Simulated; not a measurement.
# What HF and r²SCAN cost for AlN2H4

AlN2H4 (SMILES N[NH+]=[Al-3].[H+]) has 7 atoms, and is taken here with a charge of −1 and with spin multiplicity 1. A run at the r²SCAN-D4/def2-SVPD level (96 basis functions) took 2.2 s, on 1 thread of an Intel Xeon Platinum 8259CL (Cascade Lake). Every run below took under ten seconds.

Neighbour distances: Al–N 1.85 Å, N–N 1.47 Å, N–H 1.02 to 1.03 Å. No bond of normal length joins AlN2H3 and H, which come within 2.20 Å. Single points, computed with an electronic-structure code. Each run used 1 thread of an Intel Xeon Platinum 8259CL (Cascade Lake).
- r²SCAN-D4 (def2-SVPD, 96 functions; no search from other starts): 2.2 s; energy −354.05336 hartree
- HF (STO-3G, 23 functions): 0.16 s; energy −348.46974 hartree

No ratio is drawn from the two times, since the runs differ in settings.

The r²SCAN-D4/def2-SVPD run was launched with `dft run input.yaml --threads 1 --pin off --max-ram 2610MiB --events-out events.jsonl --progress --plain --runs-dir runs`.

Times are wall-clock times, each measured once on a host shared with other jobs, which makes it rough. The program was a development build of December 2026, and later builds may differ in speed. Unless noted, its times include a search for a lower state from other starts. Results belong to these settings; their convergence is not shown here.
